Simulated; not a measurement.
# The cost of calculations on Ba8Hf8SeO23

The system is a supercell of composition Ba8Hf8SeO23. A run at the HSE06 level (40 atoms, 1×1×1 shifted k mesh) finished in 2.4 min, on 7 threads of an Arm Neoverse V2. Every run below took under five minutes.

Cell: 40 atoms, edges of 8.315 Å, angles of 90°, 14.37 Å³ per atom. Single point with forces, populations and analysis of states, run with an electronic-structure code. Settings: plane waves to 420 eV with PAW; a 1×1×1 shifted k mesh; no spin polarisation; symmetry off. HSE06 took 2.4 min on 7 threads of an Arm Neoverse V2. Result: gap 5.04 eV, largest force 0.242 eV/Å.

Starting cell: 40 atoms, edges of 8.315 Å, angles of 90°, 14.37 Å³ per atom. Its atoms' positions may differ from those above. Relaxation of the atoms, run with an electronic-structure code. Further output: populations. Settings: plane waves to 420 eV with PAW; a 1×1×1 shifted k mesh; no spin polarisation; symmetry off. PBEsol took 53 s on 7 threads of an Arm Neoverse V2. Result: gap 3.63 eV.

The HSE06 run was launched with `dft run in.yaml --threads 7 --pin off --max-ram 13300MiB --runs-dir r --events-out ev --progress --plain`.

Each time is the wall time of a single run on a host shared with other jobs, which makes it rough. The times of the program are those of a development build of December 2026. Gaps lie between the cell's highest filled and lowest empty level on the k mesh. The 1×1×1 mesh is coarse, and a denser one would cost more. Results belong to these settings; their convergence is not shown here.
